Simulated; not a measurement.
# CH7NSSi: results and run times by method

CH7NSSi (SMILES NCS[SiH3]) has 11 atoms, and is taken here as neutral and with spin multiplicity 3, which need not be its ground state. A run at the PBE-QIDH/cc-pVTZ level (226 basis functions) finished in 9.0 s, on 4 threads of an Intel Xeon at 2.6 GHz. Every run below took under a minute.

Neighbour distances include: Si–S 2.12 Å, C–S 1.83 Å, C–N 1.44 Å, Si–H 1.48 to 1.49 Å. Single point, run with an electronic-structure code. Settings: cc-pVTZ (226 functions); unrestricted. PBE-QIDH (12 frozen orbitals) took 9.0 s on 4 threads of an Intel Xeon at 2.6 GHz. Result: energy −784.06372 hartree.

Another geometry was used too. Neighbour distances include: Si–S 2.28 Å, C–S 1.87 Å, C–N 1.51 Å, Si–H 1.57 to 1.70 Å. No bond of normal length joins CH4NSSi, H, H and H, which come within 1.42 Å. The geometry need not be a minimum. Single point with forces, run with an electronic-structure code. Settings: def2-TZVPP (244 functions); unrestricted. B3LYP-D3(BJ)-ATM took 21 s on 4 threads of an Intel Xeon at 2.6 GHz. Result: energy −784.49213 hartree, dipole 2.80 D.

The PBE-QIDH/cc-pVTZ run was launched with `dft run in.yaml --threads 4 --pin off --events-out ev --progress --plain --max-ram 10444MiB`.

Each time is the wall time of a single run on a shared host, where other jobs can slow it. The program was a development build of December 2026, and later builds may differ in speed. Unless noted, its times include a search for a lower state from other starts. Results belong to these settings; their convergence is not shown here.
